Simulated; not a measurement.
# PHSO: results and run times by method

PHSO (SMILES o1[pH]s1) has 4 atoms, and is taken here as neutral and with spin multiplicity 1. A run at the r²SCAN-D4/def2-SVP level (55 basis functions) needed 2.5 s, on 1 thread of an AMD EPYC (Zen 3). Every run below took under ten seconds.

Neighbour distances: P–S 2.05 Å, S–O 1.73 Å, P–O 1.65 Å, P–H 1.42 Å. Single points, run with an electronic-structure code. Hardware for each run: 1 thread of an AMD EPYC (Zen 3).
- r²SCAN-D4 (def2-SVP, 55 functions; no search from other starts): 2.5 s; energy −814.92830 hartree
- HF (STO-3G, 24 functions): 0.43 s; energy −804.45023 hartree

No cost ratio is given, since the runs differ in settings.

The r²SCAN-D4/def2-SVP run was launched with `dft run input.yaml --threads 1 --pin off --max-ram 2610MiB --events-out events.jsonl --progress --plain --runs-dir runs`.

Times are wall-clock times, each measured once on a host shared with other jobs, which makes it rough. The times of the program are those of a development build of December 2026. Unless noted, its times include a search for a lower state from other starts. Results belong to these settings; their convergence is not shown here.
